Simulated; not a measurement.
# What PBE and r²SCAN cost for SrPt5

The system is a crystal of composition SrPt5. A relaxation of cell and atoms at the r²SCAN level (6 atoms, 12×12×8 k mesh) needed 12 min, on 1 thread of an Arm Neoverse N1.

Starting cell: 6 atoms, space group P6/mmm, edges of 5.397, 5.397 and 4.364 Å, angles of 90°, 90° and 120°, 18.35 Å³ per atom. Relaxations of cell and atoms, run with an electronic-structure code. Settings: no spin polarisation.

| Method | Basis | k mesh | Relaxed volume (Å³/atom) | Gap (eV) | Wall time | Hardware | Notes |
| --- | --- | --- | --- | --- | --- | --- | --- |
| PBE | PAW, 420 eV | 6×6×4 | 19.13 | none | 40 s | 1 thread, Arm Neoverse V2 |  |
| PBEsol | PAW, 420 eV | 12×12×8 | 18.32 | none | 2.6 min | 1 thread, Arm Neoverse V1 |  |
| r²SCAN | PAW, 500 eV | 12×12×8 | 18.68 | none | 12 min | 1 thread, Arm Neoverse N1 | also fields on a grid |

No ratio to PBE is drawn for r²SCAN, since the runs differ in hardware and settings.

The r²SCAN run was launched with `dft run input.yaml --threads 1 --pin off --max-ram 2560MiB --backend cpu --events-out ev --progress --plain --runs-dir out`.

Times are wall-clock times, each measured once on a shared host, where other jobs can slow it. The program was a development build of December 2026, and later builds may differ in speed. Results belong to these settings; their convergence is not shown here.
